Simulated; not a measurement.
Hf6WO16: results and run times by method

The system is a supercell of composition Hf6WO16. A run at the HSE06 level (23 atoms, 1×1×1 shifted k mesh) took 42 s, on one NVIDIA H100 GPU and 2 threads of an AMD EPYC 7R13 (Zen 3), building on an earlier run.

Cell: 23 atoms, edges of 7.192, 7.352 and 7.330 Å, angles of 58.7°, 60.8° and 60.5°, 11.91 Å³ per atom. Single points with forces, run with an electronic-structure code. Settings: a 1×1×1 shifted k mesh; no spin polarisation. Each run used one NVIDIA H100 GPU and 2 threads of an AMD EPYC 7R13 (Zen 3).

Method  Basis                         Gap (eV)  Largest force (eV/Å)  Wall time  Notes
PBE     PAW (an earlier set), 420 eV  0.09      0.019                 5.6 s      started from an earlier run; also populations and analysis of states
r²SCAN  PAW (an earlier set), 500 eV  0.10      0.388                 9.0 s
HSE06   PAW (an earlier set), 420 eV  0.66      0.764                 42 s       started from an earlier run; also populations and analysis of states

No ratio to PBE is drawn for r²SCAN or HSE06, because of different settings or a start from an earlier run. The gap is 0.57 eV wider with HSE06 than with PBE. At one k point in this cell, the results of HSE06 may be off.

Times are wall-clock times, each measured once on a host shared with other jobs, which makes it rough. Other jobs may have used the GPU too. The program was a development build of December 2026, and later builds may differ in speed. Gaps lie between the cell's highest filled and lowest empty level on the k mesh. The 1×1×1 mesh is coarse, and a denser one would cost more. Results belong to these settings; their convergence is not shown here.
